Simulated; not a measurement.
# What PBE and r²SCAN cost for HfIr

The system is a crystal of composition HfIr. A relaxation of cell and atoms at the r²SCAN level (8 atoms, 8×8×8 k mesh) took 9.0 min, on 1 thread of an Intel Xeon 6975P-C (Granite Rapids). Every run below took under ten minutes.

Starting cell: 8 atoms, space group R-3m, edges of 5.886 Å, angles of 60°, 18.02 Å³ per atom. Relaxation of cell and atoms, run with an electronic-structure code. Settings: plane waves to 500 eV with PAW; an 8×8×8 k mesh; no spin polarisation. r²SCAN took 9.0 min on 1 thread of an Intel Xeon 6975P-C (Granite Rapids). Result: relaxed volume 18.16 Å³/atom, no gap.

Starting cell: 4 atoms, space group Fd-3m, edges of 4.734 Å, angles of 60°, 18.75 Å³ per atom. Relaxation of cell and atoms, run with an electronic-structure code. Settings: plane waves to 420 eV with PAW; a 4×4×4 k mesh; no spin polarisation. PBE took 15 s on 1 thread of an Arm Neoverse V1. Result: relaxed volume 17.28 Å³/atom, no gap.

The r²SCAN run was launched with `dft run input.yaml --threads 1 --pin off --max-ram 2560MiB --backend cpu --events-out ev --progress --plain --runs-dir out`.

Times are wall-clock times, each measured once on a shared host, where other jobs can slow it. The times of the program are those of a development build of December 2026. Results belong to these settings; their convergence is not shown here.
